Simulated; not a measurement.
# The cost of calculations on In8

The system is a slab of composition In8. A run at the r²SCAN level (8 atoms, 9×9×1 k mesh) needed 66 s, on 4 threads of an Arm Neoverse V1. Every run below took under ten minutes.

Cell: 8 atoms, edges of 3.364, 3.364 and 33.899 Å, angles of 90°, 90° and 120°. Single points with forces and bands on a path, computed with an electronic-structure code. Settings: a 9×9×1 k mesh; no spin polarisation.

| Method | Basis | Gap (eV) | Largest force (eV/Å) | Wall time | Hardware | Notes |
| --- | --- | --- | --- | --- | --- | --- |
| PBE | norm-conserving potentials, 544 eV | none | 0.114 | 26 s | 4 threads, Arm Neoverse V2 |  |
| r²SCAN | PAW, 500 eV | none | 0.125 | 66 s | 4 threads, Arm Neoverse V1 | also band characters |

No ratio is drawn from the two times, since the runs differ in hardware and settings.

Another structure of this composition, at the start: 8 atoms, edges of 3.220, 5.053 and 26.271 Å, angles of 90°. Relaxation of the atoms, computed with an electronic-structure code. Further output: fields on a grid. Settings: plane waves to 500 eV with PAW; an 11×7×1 k mesh; no spin polarisation. r²SCAN took 9.2 min on 2 threads of an AMD EPYC 7R43 (Zen 3). Result: no gap.

The r²SCAN (single point) run was launched with `dft run input.yaml --threads 4 --pin off --max-ram 11264MiB --backend cpu --events-out ev --progress --plain --runs-dir out`.

Times are wall-clock times, each measured once on a host shared with other jobs, which makes it rough. The program was a development build of December 2026, and later builds may differ in speed. The results hold for the settings shown, and need not be converged.
